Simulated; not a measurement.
What LDA and r²SCAN cost for PrRhC2

The system is a crystal of composition PrRhC2. A run at the r²SCAN level (4 atoms, 7×7×7 k mesh) finished in 6.9 min, on 4 threads of an Arm Neoverse V1. Every run below took under ten minutes.

Cell: 4 atoms, space group Amm2, edges of 3.776, 4.083 and 4.083 Å, angles of 70.9°, 90° and 90°, 14.87 Å³ per atom. Single points with forces, stress and bands on a path, run with an electronic-structure code. Settings: all-electron LAPW; a 7×7×7 k mesh; spin-polarised. Each one ran with 4 threads of an Arm Neoverse V1.

Method  Gap (eV)  Pressure (GPa)  Net moment (μB)  Wall time
LDA     none      −13.9           1.94             4.1 min
PBEsol  none      −9.8            1.96             5.5 min
r²SCAN  none      −4.3            2.04             6.9 min

No ratio to LDA is drawn for r²SCAN, because of possibly different states.

The r²SCAN run was launched with:
    dft run input.yaml --threads 4 --pin off --max-ram 12288MiB --backend cpu --events-out ev --progress --plain --runs-dir out

Each time is the wall time of a single run on a host shared with other jobs, which makes it rough. The times of the program are those of a development build of December 2026. With spin, its times can include a search for a lower state. Some runs may not have reached the lowest state. The results hold for the settings shown, and need not be converged.
